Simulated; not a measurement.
What HF and r²SCAN cost for CH7BOSn

CH7BOSn has 11 atoms, and is taken here as neutral and with spin multiplicity 1. A run at the r²SCAN-D4/def2-SVP level (103 basis functions) needed 3.9 s, on 2 threads of an Intel Xeon at 2.5 GHz (Skylake/Cascade Lake). Every run below took under ten seconds.

Neighbour distances include: Sn–O 2.41 Å, C–O 1.46 Å, B–C 1.64 Å, Sn–H 2.10 Å. Single points, computed with an electronic-structure code. Hardware for each run: 2 threads of an Intel Xeon at 2.5 GHz (Skylake/Cascade Lake).

Method     Basis                     Energy (hartree)  Wall time  Notes
r²SCAN-D4  def2-SVP (103 functions)  −356.49367        3.9 s      no search from other starts; core potential
HF         STO-3G (49 functions)     −6102.83536       1.8 s

No ratio is drawn from the two times, since the runs differ in settings.

The r²SCAN-D4/def2-SVP run was launched with:
    dft run input.yaml --threads 2 --pin off --max-ram 4350MiB --events-out events.jsonl --progress --plain --runs-dir runs

Times are wall-clock times, each measured once on a shared host, where other jobs can slow it. The program was a development build of December 2026, and later builds may differ in speed. Unless noted, its times include a search for a lower state from other starts. Results belong to these settings; their convergence is not shown here.
